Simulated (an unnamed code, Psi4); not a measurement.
How long does CCSD(T) take for CH4FSi?

CH4FSi (SMILES FC[SiH2]) has 7 atoms, and is taken here as neutral and with spin multiplicity 2. A run at the CCSD(T)/def2-TZVPP level (160 basis functions) took 64 s in the unnamed code, on 2 threads of an Arm Neoverse V2.

Neighbour distances: Si–C 1.91 Å, C–F 1.38 Å, Si–H 1.45 to 1.46 Å, C–H 1.09 to 1.10 Å. Single points, run with Psi4 1.11.

Method   Basis                    Energy (hartree)  Correlation energy (hartree)  Dipole (D)  Notes
PBE      pcseg-2 (150 functions)  −429.54653        –                             1.53        unrestricted; also forces
HF       pcseg-2 (150 functions)  −428.56820        –                             1.87        unrestricted
B3LYP    6-31G* (54 functions)    −429.76484        –                             1.59        unrestricted
B2PLYP   def2-SVP (66 functions)  −429.31608        –                             –           7 frozen orbitals; unrestricted; density fitting for correlation
MP2      6-311+G* (86 functions)  −429.61638        −0.41361                      –           -1 frozen orbital; unrestricted; sfX2C; density fitting; density fitting for correlation; also forces
CCSD(T)  pcseg-0 (39 functions)   −429.04339        −0.29020                      –           7 frozen orbitals; restricted open-shell; ZORA

No ratio to PBE/pcseg-2 is drawn for the higher levels, since the runs differ in hardware or settings.

Another geometry was used too. Neighbour distances: Si–C 1.90 Å, C–F 1.39 Å, Si–H 1.49 Å, C–H 1.09 to 1.10 Å. Single points, run with the unnamed code. Settings: def2-TZVPP (160 functions); unrestricted. Hardware for each run: 2 threads of an Arm Neoverse V2.

Method     Energy (hartree)  Correlation energy (hartree)  Wall time  Notes
PBE-D4     −429.54593        –                             1.9 s
r²SCAN-D4  −429.75272        –                             4.4 s
ωB97M-V    −429.76637        –                             8.0 s
CCSD(T)    −429.15624        −0.57686                      64 s       7 frozen orbitals

No ratio to PBE-D4 is drawn for r²SCAN-D4, ωB97M-V or CCSD(T), because of different settings or searches for a lower state.

The CCSD(T)/def2-TZVPP run was launched with:
    dft run in.yaml --threads 2 --pin off --events-out ev --progress --plain --max-ram 4352MiB

Times are wall-clock times, each measured once on a shared host, where other jobs can slow it. The unnamed code was a development build of December 2026, and later builds may differ in speed. Unless noted, its times include a search for a lower state from other starts. The results hold for the settings shown, and need not be converged.
